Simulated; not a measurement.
# How long does r²SCAN take for C5H10N?

C5H10N (SMILES C=C1C[NH+](C)C1) has 16 atoms, and is taken here with a charge of +1 and with spin multiplicity 1. A run at the r²SCAN-D4/def2-SVP level (134 basis functions) finished in 1.5 s, on 4 threads of an Arm Neoverse V1. Every run below took under ten seconds.

Neighbour distances: C–N 1.46 to 1.50 Å, C–C 1.31 to 1.51 Å, N–H 1.02 Å, C–H 1.08 to 1.09 Å. Single points, computed with an electronic-structure code. Each run used 4 threads of an Arm Neoverse V1.

| Method | Basis | Energy (hartree) | Wall time | Notes |
| --- | --- | --- | --- | --- |
| r²SCAN-D4 | def2-SVP (134 functions) | −250.66367 | 1.5 s | no search from other starts |
| HF | STO-3G (40 functions) | −246.39186 | 0.14 s |  |

No ratio is drawn from the two times, since the runs differ in settings.

The r²SCAN-D4/def2-SVP run was launched with `dft run input.yaml --threads 4 --pin off --max-ram 7830MiB --events-out events.jsonl --progress --plain --runs-dir runs`.

Times are wall-clock times, each measured once on a host shared with other jobs, which makes it rough. The program was a development build of December 2026, and later builds may differ in speed. Unless noted, its times include a search for a lower state from other starts. Results belong to these settings; their convergence is not shown here.
